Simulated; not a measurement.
# How long does r²SCAN take for Be3Cd2O3?

The system is a crystal of composition Be3Cd2O3. A run at the r²SCAN level (8 atoms, 12×12×2 k mesh) took 29 s, on 1 thread of an Intel Xeon at 2.7 GHz.

Cell: 8 atoms, space group P3m1, edges of 2.752, 2.752 and 17.358 Å, angles of 90°, 90° and 120°, 14.23 Å³ per atom. Single points with forces and stress, computed with an electronic-structure code. Settings: a 12×12×2 k mesh; no spin polarisation. Each one ran with 1 thread of an Intel Xeon at 2.7 GHz.
- PBE (plane waves to 420 eV with PAW): 15 s; no gap, pressure 0.0 GPa, largest force 0.007 eV/Å
- r²SCAN (plane waves to 500 eV with PAW): 29 s; no gap, pressure −2.7 GPa, largest force 0.081 eV/Å

No ratio is drawn from the two times, since the runs differ in settings.

The r²SCAN run was launched with `dft run input.yaml --threads 1 --pin off --max-ram 2560MiB --backend cpu --events-out ev --progress --plain --runs-dir out`.

Times are wall-clock times, each measured once on a shared host, where other jobs can slow it. The times of the program are those of a development build of December 2026. Results belong to these settings; their convergence is not shown here.
